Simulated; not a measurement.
C6H9O: results and run times by method

C6H9O has 16 atoms, and is taken here as neutral and with spin multiplicity 2. A run at the CCSD(T)/def2-SVP level (143 basis functions) needed 53 s, on 8 threads of an Arm Neoverse V2.

Neighbour distances: C–O 1.21 Å, C–C 1.49 to 1.53 Å, C–H 1.09 to 1.12 Å. Single points, run with an electronic-structure code. Settings: def2-SVP (143 functions); unrestricted. Each one ran with 8 threads of an Arm Neoverse V2.

Method     Energy (hartree)  Correlation energy (hartree)  Wall time  Notes
PBE        −308.60576        –                             1.1 s
SVWN5      −306.28699        –                             0.70 s
r²SCAN     −308.82149        –                             2.6 s
HF         −307.04820        –                             1.9 s
CAM-B3LYP  −308.83599        –                             1.9 s
PBE0-D4    −308.65636        –                             1.6 s
ωB97M-V    −308.85548        –                             6.0 s
B2PLYP     −308.66120        –                             2.2 s      7 frozen orbitals
MP2        −308.02314        −0.97493                      1.4 s      7 frozen orbitals
RPA@PBE    −308.57161        −1.58154                      2.4 s      7 frozen orbitals
CCSD(T)    −308.12517        −1.07696                      53 s       7 frozen orbitals

No ratio to PBE is drawn for the higher levels, because of different settings or searches for a lower state. MP2 gives 91 % of the correlation energy of CCSD(T).

The CCSD(T) run was launched with:
    dft run job.yaml --threads 8 --pin off --max-ram 17400MiB --events-out events.jsonl --progress --plain --runs-dir runs

Each time is the wall time of a single run on a host shared with other jobs, which makes it rough. The times of the program are those of a development build of December 2026. Unless noted, its times include a search for a lower state from other starts. Results belong to these settings; their convergence is not shown here.
